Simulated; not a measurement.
# Timings for Cs3Bi2: PBEsol and r²SCAN

The system is a crystal of composition Cs3Bi2. A relaxation of cell and atoms at the r²SCAN level (10 atoms, 5×5×3 k mesh) needed 2.0 min, on 4 threads of an Intel Xeon 6975P-C (Granite Rapids). Every run below took under five minutes.

Starting cell: 10 atoms, space group C2/c, edges of 7.213, 7.213 and 10.145 Å, angles of 100.6°, 100.6° and 91.4°, 50.91 Å³ per atom. Relaxation of cell and atoms, computed with an electronic-structure code. Settings: plane waves to 500 eV with PAW (an earlier set); a 5×5×3 k mesh; no spin polarisation. r²SCAN took 2.0 min on 4 threads of an Intel Xeon 6975P-C (Granite Rapids). Result: relaxed volume 53.07 Å³/atom, no gap.

The cell is the same as at the start above. Single point with forces, stress, Bader charges and fields on a grid, computed with an electronic-structure code. Settings: plane waves to 420 eV with PAW; a 6×6×4 k mesh; no spin polarisation. PBEsol took 2.1 min on 2 threads of an Intel Xeon at 2.5 GHz (Skylake/Cascade Lake). Result: no gap, pressure −0.4 GPa, largest force 0.165 eV/Å.

The r²SCAN run was launched with `dft run input.yaml --threads 4 --pin off --max-ram 10240MiB --backend cpu --events-out ev --progress --plain --runs-dir out`.

Each time is the wall time of a single run on a shared host, where other jobs can slow it. The times of the program are those of a development build of December 2026. Results belong to these settings; their convergence is not shown here.
